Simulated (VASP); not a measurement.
# Timings for PdPSe3: revPBE and r²SCAN

The system is a crystal of composition PdPSe3. A run at the r²SCAN level (10 atoms, 4×4×4 k mesh) finished in 19 min in VASP, with 1 MPI rank on an Intel Xeon.

Cell: 10 atoms, space group C2/m, edges of 6.904, 6.904 and 6.910 Å, angles of 61.2°, 94.5° and 64°, 24.11 Å³ per atom. Single points with forces and stress, computed with VASP 6.6.1. Settings: a 4×4×4 k mesh; no spin polarisation. Each one ran with 1 MPI rank on an Intel Xeon.

| Method | Basis | Gap (eV) | Pressure (GPa) | Largest force (eV/Å) | Wall time | Notes |
| --- | --- | --- | --- | --- | --- | --- |
| revPBE-D3(BJ) | PAW (P, Pd, Se), 500 eV | none | 0.6 | 2.589 | 5.2 min |  |
| r²SCAN | PAW (P, Pd, Se), 550 eV | none | 2.3 | 2.306 | 19 min | also fields on a grid |

No cost ratio is given, since the runs differ in settings. The forces show that the atoms are well away from equilibrium. The time of r²SCAN includes a first step with PBE, which took 5.5 min.

Each step of the r²SCAN run was launched with `mpirun -np 1 vasp_std > vasp.out`.

Times are wall-clock times, each measured once on a shared host, where other jobs can slow it. Results belong to these settings; their convergence is not shown here.
